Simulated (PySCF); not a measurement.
# How long does B3LYP take for C3H3Mg?

C3H3Mg has 7 atoms, and is taken here with a charge of +1 and with spin multiplicity 1. A run at the B3LYP-D3(BJ)/ma-def2-TZVP level (159 basis functions) finished in 5.3 s in PySCF, on 1 thread of an Arm Neoverse N1. Every run below took under a minute.

Neighbour distances: Mg–C 2.06 Å, C–C 1.30 to 1.31 Å, C–H 1.10 Å. Single points, computed with PySCF 2.14.0 (with in-house routines). Settings: ma-def2-TZVP (159 functions); density fitting. Each one ran with 1 thread of an Arm Neoverse N1.

| Method | Energy (hartree) | HOMO–LUMO gap (eV) | Wall time |
| --- | --- | --- | --- |
| BLYP-D3(BJ) | −315.88422 | 1.48 | 12 s |
| BP86-D3(BJ) | −315.92497 | 1.53 | 13 s |
| TPSS-D3(BJ) | −315.95422 | 1.60 | 20 s |
| HF | −314.67223 | 6.98 | 1.7 s |
| B3LYP-D3(BJ) | −315.93641 | 2.55 | 5.3 s |
| BHandHLYP | −315.82352 | 4.21 | 4.5 s |
| PBE0-D3(BJ) | −315.65155 | 2.90 | 4.7 s |

At the same numerical settings on the same kind of machine, PBE0-D3(BJ) took about 0.38 times as long as BLYP-D3(BJ). A ratio under one can come from fewer iterations or a quieter host. No ratio to BLYP-D3(BJ) is drawn for TPSS-D3(BJ), since the runs differ in settings.

Times are wall-clock times, each measured once on a host shared with other jobs, which makes it rough. The results hold for the settings shown, and need not be converged.
